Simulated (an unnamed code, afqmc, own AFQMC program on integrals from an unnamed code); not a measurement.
What PBE and CCSDT(Q) cost for CH3Si

CH3Si has 5 atoms, and is taken here as neutral and with spin multiplicity 4, which need not be its ground state. A run at the CCSDT(Q)/cc-pVTZ level (106 basis functions) needed 31 s in the unnamed code, on one NVIDIA H100 GPU and 2 threads of an AMD EPYC 7R13 (Zen 3).

Neighbour distances: Si–C 1.70 Å, Si–H 1.50 Å, C–H 1.08 to 1.09 Å. Single points, run with the unnamed code. Settings: unrestricted.

Method    Basis                       Energy (hartree)  Correlation energy (hartree)  Dipole (D)  Wall time  Hardware                                            Notes
PBE       cc-pVTZ (106 functions)     −329.01451        –                             –           2.0 s      1 × NVIDIA H100 + 2 threads, AMD EPYC 7R13 (Zen 3)
r²SCAN    cc-pVTZ (106 functions)     −329.18040        –                             1.54        2.5 s      1 × NVIDIA H100 + 2 threads, AMD EPYC 7R13 (Zen 3)  also forces
HF        cc-pVTZ (106 functions)     −328.42089        –                             –           0.73 s     1 thread, AMD EPYC 7R13 (Zen 3)
B3LYP     cc-pVTZ (106 functions)     −329.24568        –                             –           3.5 s      1 × NVIDIA H100 + 2 threads, AMD EPYC 7R13 (Zen 3)
HSE06     cc-pVTZ (106 functions)     −329.04483        –                             –           3.9 s      1 × NVIDIA H100 + 2 threads, AMD EPYC 7R13 (Zen 3)
PBE0      cc-pVTZ (106 functions)     −329.05414        –                             1.52        2.6 s      1 × NVIDIA H100 + 2 threads, AMD EPYC 7R13 (Zen 3)  also forces
B2PLYP    cc-pVTZ (106 functions)     −329.06045        –                             –           4.1 s      1 × NVIDIA H100 + 2 threads, AMD EPYC 7R13 (Zen 3)  6 frozen orbitals
RPA@PBE   cc-pVTZ (106 functions)     −328.84362        −0.44351                      –           4.5 s      1 × NVIDIA H100 + 2 threads, AMD EPYC 7R13 (Zen 3)  6 frozen orbitals
CCSD(T)   def2-TZVPP (115 functions)  −328.68217        −0.26261                      –           2.4 s      1 × NVIDIA H100 + 1 thread, AMD EPYC 7R13 (Zen 3)   6 frozen orbitals
CCSD(T)   def2-QZVPP (217 functions)  −328.70742        −0.27693                      –           5.5 s      1 × NVIDIA H100 + 1 thread, AMD EPYC 7R13 (Zen 3)   6 frozen orbitals
CCSDT(Q)  cc-pVTZ (106 functions)     −328.68534        −0.26444                      –           31 s       1 × NVIDIA H100 + 2 threads, AMD EPYC 7R13 (Zen 3)  6 frozen orbitals

No ratio to PBE/cc-pVTZ is drawn for the higher levels, because of different hardware or settings or searches for a lower state.

The geometry is the same as above. Single point, run with afqmc (an in-house AFQMC program). Settings: cc-pVDZ (47 functions); unrestricted; 11 correlated electrons; integrals made beforehand. AFQMC/CISD (phaseless, with the CISD trial state; statistical error 0.07 millihartree) result: energy −328.61027 hartree.

The CCSDT(Q)/cc-pVTZ run was launched with:
    dft run in.yaml --threads 2 --pin off --events-out ev --progress --plain --max-ram 16896MiB --backend cuda --devices 0, --max-vram 18GiB

Times are wall-clock times, each measured once on a host shared with other jobs, which makes it rough. Other jobs may have used the GPU too. The times of the unnamed code are those of a development build of December 2026. Unless noted, its times include a search for a lower state from other starts. Results belong to these settings; their convergence is not shown here.
